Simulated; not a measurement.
# The cost of calculations on CH5GeLi

CH5GeLi has 8 atoms, and is taken here as neutral and with spin multiplicity 1. A run at the CCSD(T)/def2-TZVPP level (168 basis functions) took 31 s, on 2 threads of an Intel Xeon Platinum 8488C (Sapphire Rapids).

Neighbour distances include: Ge–C 2.10 Å, Li–Ge 2.32 Å, Li–C 2.15 Å, Ge–H 1.56 Å. Single points, run with an electronic-structure code. Settings: def2-TZVPP (168 functions). Hardware for each run: 2 threads of an Intel Xeon Platinum 8488C (Sapphire Rapids).

| Method | Energy (hartree) | Correlation energy (hartree) | HOMO–LUMO gap (eV) | Wall time | Notes |
| --- | --- | --- | --- | --- | --- |
| PBE-D4 | −2125.23670 | – | – | 1.9 s |  |
| r²SCAN-D4 | −2125.59618 | – | – | 3.5 s |  |
| B3LYP-D4 | −2125.70552 | – | – | 2.3 s |  |
| PBE0-D4 | −2125.30442 | – | 3.81 | 2.1 s |  |
| ωB97M-V | −2125.47499 | – | – | 6.0 s |  |
| CCSD(T) | −2124.12857 | −0.54363 | – | 31 s | 10 frozen orbitals |

On like hardware and at like settings, r²SCAN-D4 took about 1.8 times as long as PBE-D4, ωB97M-V about 3.2 times and CCSD(T) about 16 times.

The CCSD(T) run was launched with `dft run in.yaml --threads 2 --pin off --events-out ev --progress --plain --max-ram 4352MiB`.

Each time is the wall time of a single run on a host shared with other jobs, which makes it rough. The program was a development build of December 2026, and later builds may differ in speed. Unless noted, its times include a search for a lower state from other starts. The results hold for the settings shown, and need not be converged.
